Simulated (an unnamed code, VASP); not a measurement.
# Timings for Cu3Sn: PBEsol, HSE06 and more

The system is a crystal of composition Cu3Sn. A run at the HSE06 level (4 atoms, 6×6×6 k mesh) needed 21 s in the unnamed code, on 4 threads of an Intel Xeon 6975P-C (Granite Rapids).

Cell: 4 atoms, space group Fm-3m, edges of 4.279 Å, angles of 60°, 13.85 Å³ per atom. Single points with forces and stress, run with the unnamed code. Settings: no spin polarisation.
- PBEsol (plane waves to 420 eV with PAW (an earlier set); 4×4×4 mesh): 0.78 s on 2 threads of an Intel Xeon at 2.3 GHz; no gap, pressure −0.9 GPa
- r²SCAN (plane waves to 500 eV with PAW (an earlier set); 12×12×12 mesh): 12 s on 2 threads of an Intel Xeon Platinum 8488C (Sapphire Rapids); no gap, pressure 2.1 GPa
- HSE06 (plane waves to 420 eV with PAW (an earlier set); 6×6×6 mesh): 21 s on 4 threads of an Intel Xeon 6975P-C (Granite Rapids); no gap, pressure 5.2 GPa

No ratio to PBEsol is drawn for r²SCAN or HSE06, since the runs differ in hardware and settings.

Starting cell: 4 atoms, space group Fm-3m, edges of 4.360 Å, angles of 60°, 14.65 Å³ per atom. Relaxations of cell and atoms, computed with VASP 6.6.1. Settings: no spin polarisation. Each one ran with 1 MPI rank on an Intel Xeon.
- PBEsol (plane waves to 600 eV with PAW (Cu, Sn_d); 12×12×12 mesh): relaxed volume 13.90 Å³/atom, no gap
- r²SCAN (plane waves to 660 eV with PAW (Cu, Sn_d); 16×16×16 mesh): relaxed volume 14.11 Å³/atom, no gap

The HSE06 run was launched with `dft run input.yaml --threads 4 --pin off --max-ram 10240MiB --backend cpu --events-out ev --progress --plain --runs-dir out`.

Each time is the wall time of a single run on a host shared with other jobs, which makes it rough. The times of the unnamed code are those of a development build of December 2026. The 4×4×4 mesh is coarse, and a denser one would cost more. Results belong to these settings; their convergence is not shown here.
